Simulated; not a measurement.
# C6H6O: results and run times by method

C6H6O (SMILES C#CC(=O)CC=C) has 13 atoms, and is taken here as neutral and with spin multiplicity 1. A run at the CCSD(T)/def2-SVP level (128 basis functions) finished in 9.0 s, on 2 threads of an Intel Xeon 6975P-C (Granite Rapids).

Neighbour distances: C–O 1.22 Å, C–C 1.23 to 1.53 Å, C–H 1.08 to 1.12 Å. Single points, run with an electronic-structure code. Each run used 2 threads of an Intel Xeon 6975P-C (Granite Rapids).
- MP2 (def2-TZVPP, 301 functions; 7 frozen orbitals): 6.9 s; energy −306.74964 hartree, correlation energy −1.17337 hartree
- CCSD(T) (def2-SVP, 128 functions; 7 frozen orbitals): 9.0 s; energy −306.28150 hartree, correlation energy −1.05182 hartree

No cost ratio is given, since the runs differ in settings.

Another geometry was used too. Neighbour distances: C–O 1.20 Å, C–C 1.20 to 1.52 Å, C–H 1.05 to 1.10 Å. Single point, run with an electronic-structure code. Settings: def2-SVP (128 functions); no search from other starts. r²SCAN-D4 took 1.2 s on 2 threads of an Intel Xeon 6975P-C (Granite Rapids). Result: energy −306.95175 hartree, HOMO–LUMO gap 3.77 eV.

The CCSD(T)/def2-SVP run was launched with `dft run input.yaml --threads 2 --pin off --max-ram 5220MiB --events-out events.jsonl --progress --plain --runs-dir runs`.

Times are wall-clock times, each measured once on a shared host, where other jobs can slow it. The program was a development build of December 2026, and later builds may differ in speed. Unless noted, its times include a search for a lower state from other starts. The results hold for the settings shown, and need not be converged.
